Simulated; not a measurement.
CH8InOSi at 2 levels of theory: results, times and hardware

CH8InOSi (SMILES C[SiH2][OH+][InH2]) has 12 atoms, and is taken here with a charge of +1 and with spin multiplicity 3, which need not be its ground state. A run at the PBE0/def2-TZVPD level (248 basis functions) needed 81 s, on 2 threads of an Arm Neoverse V1.

Neighbour distances include: In–O 2.23 Å, Si–O 1.78 Å, Si–C 1.85 Å, In–H 1.68 Å. Single point, computed with an electronic-structure code. Settings: def2-TZVPD (248 functions); unrestricted; core potential. PBE0 took 81 s on 2 threads of an Arm Neoverse V1. Result: energy −597.15239 hartree.

Another geometry was used too. Neighbour distances include: In–O 2.26 Å, Si–O 1.74 Å, Si–C 1.90 Å, In–H 1.69 to 1.71 Å. Single point, computed with an electronic-structure code. Settings: def2-SVP (112 functions); unrestricted; no search from other starts; core potential. r²SCAN-D4 took 7.2 s on 2 threads of an Arm Neoverse V1. Result: energy −597.15270 hartree.

The PBE0/def2-TZVPD run was launched with:
    dft run input.yaml --threads 2 --pin off --max-ram 4350MiB --events-out events.jsonl --progress --plain --runs-dir runs

Times are wall-clock times, each measured once on a host shared with other jobs, which makes it rough. The times of the program are those of a development build of December 2026. Unless noted, its times include a search for a lower state from other starts. Results belong to these settings; their convergence is not shown here.
